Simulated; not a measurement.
# The cost of calculations on CH4BrSi

CH4BrSi (SMILES C[SiH-]Br) has 7 atoms, and is taken here with a charge of −1 and with spin multiplicity 3, which need not be its ground state. A run at the PBE0/def2-TZVPD level (173 basis functions) took 19 s, on 2 threads of an Intel Xeon at 2.5 GHz (Skylake/Cascade Lake). Every run below took under a minute.

Neighbour distances: Si–Br 2.47 Å, Si–C 1.95 Å, Si–H 1.55 Å, C–H 1.10 to 1.11 Å. Single point, run with an electronic-structure code. Settings: def2-TZVPD (173 functions); unrestricted. PBE0 took 19 s on 2 threads of an Intel Xeon at 2.5 GHz (Skylake/Cascade Lake). Result: energy −2903.68646 hartree.

Another geometry was used too. Neighbour distances: Si–Br 2.43 Å, Si–C 1.92 Å, Si–H 1.50 Å, C–H 1.09 Å. Single point, run with an electronic-structure code. Settings: def2-SVPD (117 functions); unrestricted; no search from other starts. r²SCAN-D4 took 6.3 s on 2 threads of an Intel Xeon at 2.5 GHz (Skylake/Cascade Lake). Result: energy −2903.64853 hartree.

The PBE0/def2-TZVPD run was launched with `dft run input.yaml --threads 2 --pin off --max-ram 4350MiB --events-out events.jsonl --progress --plain --runs-dir runs`.

Times are wall-clock times, each measured once on a host shared with other jobs, which makes it rough. The times of the program are those of a development build of December 2026. Unless noted, its times include a search for a lower state from other starts. Results belong to these settings; their convergence is not shown here.
